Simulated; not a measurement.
# What PBEsol and HSE06 cost for Y32N31

The system is a supercell of composition Y32N31. A run at the HSE06 level (63 atoms, 1×1×1 shifted k mesh) took 48 s, on one NVIDIA GB300 GPU and 8 threads of an Arm Neoverse V2.

Cell: 63 atoms, edges of 9.713 Å, angles of 90°, 14.54 Å³ per atom. Single point with forces, populations and analysis of states, run with an electronic-structure code. Settings: plane waves to 420 eV with PAW; a 1×1×1 shifted k mesh; spin-polarised; symmetry off. HSE06 took 48 s on one NVIDIA GB300 GPU and 8 threads of an Arm Neoverse V2. Result: gap 0.36 eV, largest force 0.150 eV/Å, net moment 1.00 μB.

At one k point in this cell, the results of HSE06 may be off.

Starting cell: 63 atoms, edges of 9.713 Å, angles of 90°, 14.54 Å³ per atom. Its atoms' positions may differ from those above. Relaxation of the atoms, run with an electronic-structure code. Further output: populations. Settings: plane waves to 420 eV with PAW; a 1×1×1 shifted k mesh; spin-polarised; symmetry off. PBEsol took 10 s on one NVIDIA GB300 GPU and 8 threads of an Arm Neoverse V2. Result: gap 0.11 eV, net moment 0.99 μB.

The HSE06 run was launched with `dft run in.yaml --threads 8 --pin off --max-ram 118750MiB --runs-dir r --events-out ev --progress --plain --backend cuda --devices 0,`.

Each time is the wall time of a single run on a host shared with other jobs, which makes it rough. Other jobs may have used the GPU too. The times of the program are those of a development build of December 2026. With spin, its times can include a search for a lower state. Gaps lie between the cell's highest filled and lowest empty level on the k mesh. The results hold for the settings shown, and need not be converged.
